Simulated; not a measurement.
# AlSiHOClF at 2 levels of theory: results, times and hardware

AlSiHOClF (SMILES F[Si][O][AlH][Cl]) has 6 atoms, and is taken here as neutral and with spin multiplicity 3, which need not be its ground state. A run at the PBE0/def2-TZVPD level (221 basis functions) finished in 23 s, on 1 thread of an Intel Xeon Platinum 8259CL (Cascade Lake).

Neighbour distances include: Al–Cl 2.10 Å, Si–F 1.64 Å, Si–O 1.65 Å, Al–O 1.71 Å. Single point, computed with an electronic-structure code. Settings: def2-TZVPD (221 functions); unrestricted. PBE0 took 23 s on 1 thread of an Intel Xeon Platinum 8259CL (Cascade Lake). Result: energy −1167.43858 hartree.

Another geometry was used too. Neighbour distances include: Al–Cl 2.02 Å, Si–F 1.63 Å, Si–O 1.61 Å, Al–O 1.67 Å. Single point, computed with an electronic-structure code. Settings: def2-SVP (87 functions); unrestricted; no search from other starts. r²SCAN-D4 took 4.5 s on 1 thread of an Intel Xeon Platinum 8259CL (Cascade Lake). Result: energy −1167.26636 hartree.

The PBE0/def2-TZVPD run was launched with `dft run input.yaml --threads 1 --pin off --max-ram 2610MiB --events-out events.jsonl --progress --plain --runs-dir runs`.

Times are wall-clock times, each measured once on a shared host, where other jobs can slow it. The times of the program are those of a development build of December 2026. Unless noted, its times include a search for a lower state from other starts. The results hold for the settings shown, and need not be converged.
